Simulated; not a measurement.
# Timings for Zr7GaO15: PBE, HSE06 and more

The system is a supercell of composition Zr7GaO15 with a charge of +1 per cell. A run at the HSE06 level (23 atoms, 1×1×1 shifted k mesh) took 22 s, on 8 threads of an Arm Neoverse N1. Every run below took under a minute.

Cell: 23 atoms, edges of 7.358 Å, angles of 121°, 121° and 88.2°, 12.05 Å³ per atom. Single points with forces, run with an electronic-structure code. Settings: no spin polarisation. Each one ran with 8 threads of an Arm Neoverse N1.
- PBE (plane waves to 420 eV with PAW (an earlier set); 2×2×2 shifted mesh): 5.7 s; gap 3.44 eV, largest force 0.191 eV/Å
- r²SCAN (plane waves to 500 eV with PAW (an earlier set); 1×1×1 shifted mesh): 4.8 s; gap 3.94 eV, largest force 0.254 eV/Å
- HSE06 (plane waves to 420 eV with PAW (an earlier set); 1×1×1 shifted mesh): 22 s; gap 5.06 eV, largest force 0.232 eV/Å

No ratio to PBE is drawn for r²SCAN or HSE06, since the runs differ in settings.

The HSE06 run was launched with `dft run input.yaml --threads 8 --pin off --max-ram 18841MiB --backend cpu --events-out ev --progress --plain --runs-dir out`.

Each time is the wall time of a single run on a host shared with other jobs, which makes it rough. The times of the program are those of a development build of December 2026. Gaps lie between the cell's highest filled and lowest empty level on the k mesh. The 1×1×1 mesh is coarse, and a denser one would cost more. Results belong to these settings; their convergence is not shown here.
